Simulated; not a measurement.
# GaN2 at 10 levels of theory: results, times and hardware

GaN2 has 3 atoms, and is taken here with a charge of −1 and with spin multiplicity 5, which need not be its ground state. A run at the CCSD(T)/def2-TZVPPD level (128 basis functions) took 6.5 s, on 4 threads of an Arm Neoverse V2, building on an earlier run.

Neighbour distances: Ga–N 1.99 Å, N–N 1.28 Å. Single points, run with an electronic-structure code. Settings: unrestricted; no search from other starts. Hardware for each run: 4 threads of an Arm Neoverse V2.

| Method | Basis | Energy (hartree) | Correlation energy (hartree) | Wall time | Notes |
| --- | --- | --- | --- | --- | --- |
| LDA | def2-TZVPD (128 functions) | −2030.34782 | – | 0.60 s | started from an earlier run |
| PBE-D4 | def2-TZVPD (128 functions) | −2033.84511 | – | 1.1 s | started from an earlier run |
| r²SCAN-D4 | def2-TZVPD (128 functions) | −2034.18946 | – | 2.5 s | started from an earlier run |
| HF | STO-3G (28 functions) | −2008.31962 | – | 0.15 s |  |
| BHLYP-D4 | def2-TZVPD (128 functions) | −2034.15427 | – | 1.6 s | started from an earlier run |
| ωB97M-V | def2-TZVPD (128 functions) | −2034.10980 | – | 4.4 s | started from an earlier run |
| ωB97X-V | def2-TZVPD (128 functions) | −2034.02008 | – | 3.7 s | started from an earlier run |
| MP2 | def2-TZVPD (128 functions) | −2032.62604 | −0.56929 | 1.1 s | 11 frozen orbitals; started from an earlier run |
| RPA@PBE | def2-TZVPD (128 functions) | −2032.88879 | −0.88530 | 1.6 s | 11 frozen orbitals; started from an earlier run |
| CCSD(T) | def2-TZVPPD (128 functions) | −2032.65445 | −0.59769 | 6.5 s | 11 frozen orbitals; started from an earlier run |

No ratio to PBE-D4/def2-TZVPD is drawn for the higher levels, because of different settings or a start from an earlier run. The highest filled level lies above zero in at least one run, where the extra charge is then held only by the finite basis.

The CCSD(T)/def2-TZVPPD run was launched with `dft run in.yaml --threads 4 --pin off --events-out ev --progress --plain --max-ram 3916MiB`.

Each time is the wall time of a single run on a shared host, where other jobs can slow it. The program was a development build of December 2026, and later builds may differ in speed. Results belong to these settings; their convergence is not shown here.
